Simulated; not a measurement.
# What LDA and CCSD(T) cost for C2HF3Zr

C2HF3Zr (SMILES C#[C][Zr]([F])([F])[F]) has 7 atoms, and is taken here as neutral and with spin multiplicity 1. A run at the CCSD(T)/def2-TZVPP level (225 basis functions) took 3.0 min, on 4 threads of an Arm Neoverse V2. Every run below took under five minutes.

Neighbour distances: Zr–F 1.89 Å, Zr–C 2.18 Å, C–C 1.21 Å, C–H 1.07 Å. Single points, computed with an electronic-structure code. Settings: core potential. Hardware for each run: 4 threads of an Arm Neoverse V2.

| Method | Basis | Energy (hartree) | Correlation energy (hartree) | HOMO–LUMO gap (eV) | Dipole (D) | Wall time | Notes |
| --- | --- | --- | --- | --- | --- | --- | --- |
| LDA | def2-TZVPP (225 functions) | −421.05459 | – | 4.57 | – | 1.0 s |  |
| BLYP-D4 | def2-TZVPP (225 functions) | −423.72602 | – | 4.56 | – | 1.8 s |  |
| B97M-V | def2-TZVPP (225 functions) | −423.68125 | – | 5.03 | – | 8.0 s |  |
| r²SCAN-D4 | def2-TZVPP (225 functions) | −423.63465 | – | 5.03 | 1.46 | 3.9 s | also forces |
| HSE06-D4 | def2-TZVPP (225 functions) | −423.36100 | – | 5.88 | – | 2.3 s |  |
| PBE0-D4 | def2-TZVPP (225 functions) | −423.37855 | – | 6.66 | – | 2.2 s |  |
| ωB97X-V | def2-TZVPP (225 functions) | −423.61504 | – | 11.22 | – | 6.5 s |  |
| B2PLYP | def2-TZVPP (225 functions) | −423.47509 | – | – | – | 4.1 s | 5 frozen orbitals |
| MP2 | def2-QZVPP (396 functions) | −423.10424 | −1.53452 | – | – | 10 s | 5 frozen orbitals |
| RPA@PBE | def2-TZVPP (225 functions) | −423.53875 | −2.08696 | – | – | 4.5 s | 5 frozen orbitals |
| CCSD(T) | def2-TZVPP (225 functions) | −422.99363 | −1.44526 | – | – | 3.0 min | 5 frozen orbitals |

On like hardware and at like settings, B2PLYP/def2-TZVPP took about 4.1 times as long as LDA/def2-TZVPP, RPA@PBE/def2-TZVPP about 4.5 times and CCSD(T)/def2-TZVPP about 180 times. No ratio to LDA/def2-TZVPP is drawn for r²SCAN-D4/def2-TZVPP or MP2/def2-QZVPP, since the runs differ in settings.

The CCSD(T)/def2-TZVPP run was launched with `dft run in.yaml --threads 4 --pin off --events-out ev --progress --plain --max-ram 10444MiB`.

Times are wall-clock times, each measured once on a shared host, where other jobs can slow it. The times of the program are those of a development build of December 2026. Unless noted, its times include a search for a lower state from other starts. Results belong to these settings; their convergence is not shown here.
